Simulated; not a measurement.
# CHClSiSn: results and run times by method

CHClSiSn has 5 atoms, and is taken here as neutral and with spin multiplicity 1. A run at the CCSD(T)/def2-TZVP level (161 basis functions) needed 17 s, on 2 threads of an Intel Xeon 6975P-C (Granite Rapids). Every run below took under a minute.

Neighbour distances include: Sn–Cl 2.66 Å, Sn–C 2.10 Å, Si–Cl 2.45 Å, Si–C 1.79 Å. Single points, run with an electronic-structure code. Settings: core potential. Hardware for each run: 2 threads of an Intel Xeon 6975P-C (Granite Rapids).
- PBE0 (def2-TZVPD, 191 functions; also forces): 5.1 s; energy −1002.42129 hartree, HOMO–LUMO gap 3.56 eV, dipole 2.72 D
- CCSD(T) (def2-TZVP, 161 functions; 15 frozen orbitals): 17 s; energy −1001.06230 hartree, correlation energy −0.80454 hartree

No ratio is drawn from the two times, since the runs differ in settings.

The CCSD(T)/def2-TZVP run was launched with `dft run input.yaml --threads 2 --pin off --max-ram 4350MiB --events-out events.jsonl --progress --plain --runs-dir runs`.

Each time is the wall time of a single run on a host shared with other jobs, which makes it rough. The times of the program are those of a development build of December 2026. Unless noted, its times include a search for a lower state from other starts. Results belong to these settings; their convergence is not shown here.
